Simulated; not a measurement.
# What PBE and r²SCAN cost for In16P16H2S

The system is a slab of composition In16P16H2S. A run at the r²SCAN+rVV10 level (35 atoms, 2×2×1 k mesh) finished in 2.3 min, on 8 threads of an Arm Neoverse V2.

Cell: 35 atoms, edges of 8.300, 11.738 and 21.725 Å, angles of 90°. Single points with forces, run with an electronic-structure code. Settings: a 2×2×1 k mesh; no spin polarisation. Each run used 8 threads of an Arm Neoverse V2.
- PBE-D3(BJ) (plane waves to 420 eV with PAW): 14 s; gap 0.76 eV, largest force 1.359 eV/Å
- PBEsol (plane waves to 420 eV with PAW): 16 s; gap 0.73 eV, largest force 1.451 eV/Å
- r²SCAN+rVV10 (plane waves to 500 eV with PAW): 2.3 min; gap 0.99 eV, largest force 1.506 eV/Å

No ratio to PBE-D3(BJ) is drawn for r²SCAN+rVV10, since the runs differ in settings. The forces show that the atoms are well away from equilibrium.

The r²SCAN+rVV10 run was launched with `dft run input.yaml --threads 8 --pin off --max-ram 15360MiB --backend cpu --events-out ev --progress --plain --runs-dir out`.

Times are wall-clock times, each measured once on a shared host, where other jobs can slow it. The program was a development build of December 2026, and later builds may differ in speed. Gaps lie between the cell's highest filled and lowest empty level on the k mesh. Results belong to these settings; their convergence is not shown here.
